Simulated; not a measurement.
# What r²SCAN and CCSD(T) cost for C3H7ClO2Si

C3H7ClO2Si (SMILES C[Si]1(Cl)OCCO1) has 14 atoms, and is taken here as neutral and with spin multiplicity 1. A run at the CCSD(T)/def2-SVP level (141 basis functions) finished in 20 s, on 4 threads of an Arm Neoverse V2. Every run below took under a minute.

Neighbour distances include: Si–Cl 2.06 Å, Si–O 1.67 Å, Si–C 1.84 Å, C–O 1.42 Å. Single points, run with an electronic-structure code. Hardware for each run: 4 threads of an Arm Neoverse V2.

| Method | Basis | Energy (hartree) | Correlation energy (hartree) | HOMO–LUMO gap (eV) | Dipole (D) | Wall time | Notes |
| --- | --- | --- | --- | --- | --- | --- | --- |
| PBE0 | def2-SVPD (213 functions) | −1017.83089 | – | 8.44 | 2.08 | 5.7 s | also forces |
| MP2 | def2-TZVPP (337 functions) | −1017.40681 | −1.27791 | – | – | 7.2 s | 15 frozen orbitals |
| CCSD(T) | def2-SVP (141 functions) | −1016.62927 | −1.08958 | – | – | 20 s | 15 frozen orbitals |

No ratio to PBE0/def2-SVPD is drawn for MP2/def2-TZVPP or CCSD(T)/def2-SVP, since the runs differ in settings.

Another geometry was used too. Neighbour distances include: Si–Cl 2.01 Å, Si–O 1.64 Å, Si–C 1.89 Å, C–O 1.40 Å. Single point, run with an electronic-structure code. Settings: def2-SVP (141 functions); no search from other starts. r²SCAN-D4 took 1.9 s on 4 threads of an Arm Neoverse V2. Result: energy −1018.16912 hartree.

The CCSD(T)/def2-SVP run was launched with `dft run input.yaml --threads 4 --pin off --max-ram 7830MiB --events-out events.jsonl --progress --plain --runs-dir runs`.

Each time is the wall time of a single run on a shared host, where other jobs can slow it. The times of the program are those of a development build of December 2026. Unless noted, its times include a search for a lower state from other starts. Results belong to these settings; their convergence is not shown here.
